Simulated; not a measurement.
# CH7BGaN: results and run times by method

CH7BGaN (SMILES CB=[NH+][GaH3-]) has 11 atoms, and is taken here as neutral and with spin multiplicity 1. A run at the r²SCAN-D4/def2-SVP level (109 basis functions) needed 0.98 s, on 2 threads of an Intel Xeon 6975P-C (Granite Rapids).

Neighbour distances include: Ga–N 2.16 Å, B–N 1.28 Å, B–C 1.53 Å, Ga–H 1.55 Å. Single points, run with an electronic-structure code. Each one ran with 2 threads of an Intel Xeon 6975P-C (Granite Rapids).

| Method | Basis | Energy (hartree) | HOMO–LUMO gap (eV) | Wall time | Notes |
| --- | --- | --- | --- | --- | --- |
| r²SCAN-D4 | def2-SVP (109 functions) | −2046.35608 | 4.70 | 0.98 s | no search from other starts |
| HF | STO-3G (40 functions) | −2020.47586 | – | 0.16 s |  |

No ratio is drawn from the two times, since the runs differ in settings.

The r²SCAN-D4/def2-SVP run was launched with `dft run input.yaml --threads 2 --pin off --max-ram 4350MiB --events-out events.jsonl --progress --plain --runs-dir runs`.

Times are wall-clock times, each measured once on a shared host, where other jobs can slow it. The times of the program are those of a development build of December 2026. Unless noted, its times include a search for a lower state from other starts. Results belong to these settings; their convergence is not shown here.
